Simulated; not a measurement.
# Zn28Se26: results and run times by method

The system is a supercell of composition Zn28Se26. A run at the HSE06 level (54 atoms, 1×1×1 shifted k mesh) took 3.0 min, on one NVIDIA H100 GPU and 2 threads of an AMD EPYC 7R13 (Zen 3), building on an earlier run. Every run below took under five minutes.

Cell: 54 atoms, edges of 12.017 Å, angles of 60°, 22.72 Å³ per atom. Single points with forces, computed with an electronic-structure code. Settings: no spin polarisation. Each one ran with one NVIDIA H100 GPU and 2 threads of an AMD EPYC 7R13 (Zen 3).
- PBE (plane waves to 420 eV with PAW (an earlier set); 2×2×2 shifted mesh; started from an earlier run; also populations and analysis of states): 25 s; gap 0.20 eV, largest force 0.012 eV/Å
- r²SCAN (plane waves to 500 eV with PAW (an earlier set); 2×2×2 shifted mesh): 13 s; gap 0.16 eV, largest force 0.045 eV/Å
- HSE06 (plane waves to 420 eV with PAW (an earlier set); 1×1×1 shifted mesh; started from an earlier run; also populations and analysis of states): 3.0 min; largest force 1.126 eV/Å

No ratio to PBE is drawn for r²SCAN or HSE06, since the runs differ in settings. At one k point in this cell, the results of HSE06 may be off.

Each time is the wall time of a single run on a shared host, where other jobs can slow it. Other jobs may have used the GPU too. The program was a development build of December 2026, and later builds may differ in speed. Gaps lie between the cell's highest filled and lowest empty level on the k mesh. Results belong to these settings; their convergence is not shown here.
